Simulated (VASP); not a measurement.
# The cost of calculations on KRh2P2

The system is a slab of composition KRh2P2. A run at the r²SCAN level (5 atoms, 5×3×1 shifted k mesh) finished in 9.1 min in VASP, with 1 MPI rank on an Intel Xeon. Every run below took under ten minutes.

Cell: 5 atoms, edges of 6.999, 3.873 and 13.229 Å, angles of 90°, 90° and 74.1°. Single point with forces and stress, run with VASP 6.6.1. Settings: plane waves to 520 eV with PAW (K_sv, P, Rh_pv); a 2×4×1 k mesh; no spin polarisation. PBE took 1.9 min with 1 MPI rank on an Intel Xeon Platinum 8488C (Sapphire Rapids). Result: no gap, largest force 1.817 eV/Å.

The forces show that the atoms are well away from equilibrium.

Another structure of this composition: 5 atoms, edges of 3.955, 6.962 and 19.929 Å, angles of 90°, 90° and 106.6°. Single point with forces and stress, run with VASP 6.6.1. Settings: plane waves to 440 eV with PAW (K_sv, P, Rh_pv); a 5×3×1 shifted k mesh; no spin polarisation. r²SCAN took 9.1 min with 1 MPI rank on an Intel Xeon. Result: no gap, largest force 3.343 eV/Å.

The forces show that the atoms are well away from equilibrium. The time of r²SCAN includes a first step with PBE, which took 3.3 min.

Each step of the r²SCAN run was launched with `mpirun -np 1 vasp_std > vasp.out`.

Each time is the wall time of a single run on a host shared with other jobs, which makes it rough. The 2×4×1 mesh is coarse, and a denser one would cost more. Results belong to these settings; their convergence is not shown here.
